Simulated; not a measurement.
What PBE and PBE0 cost for Al4P4

Al4P4 has 8 atoms, and is taken here with a charge of +1 and with spin multiplicity 2. A run at the PBE0-D4/def2-TZVP level (296 basis functions) finished in 8.6 min, on 4 threads of an Arm Neoverse N1.

Neighbour distances: Al–P 2.22 Å, Al–Al 2.84 Å. Single points, computed with an electronic-structure code. Settings: def2-TZVP (296 functions); unrestricted; no search from other starts. Hardware for each run: 4 threads of an Arm Neoverse N1.

Method     Energy (hartree)  Wall time  Notes
PBE-D4     −2333.92978       22 s       started from an earlier run
r²SCAN-D4  −2334.85869       2.1 min    started from an earlier run
PBE0-D4    −2334.10109       8.6 min

No ratio to PBE-D4 is drawn for r²SCAN-D4 or PBE0-D4, because of different settings or a start from an earlier run.

The PBE0-D4 run was launched with:
    dft run in.yaml --threads 4 --pin off --events-out ev --progress --plain --max-ram 6963MiB

Times are wall-clock times, each measured once on a shared host, where other jobs can slow it. The times of the program are those of a development build of December 2026. The results hold for the settings shown, and need not be converged.
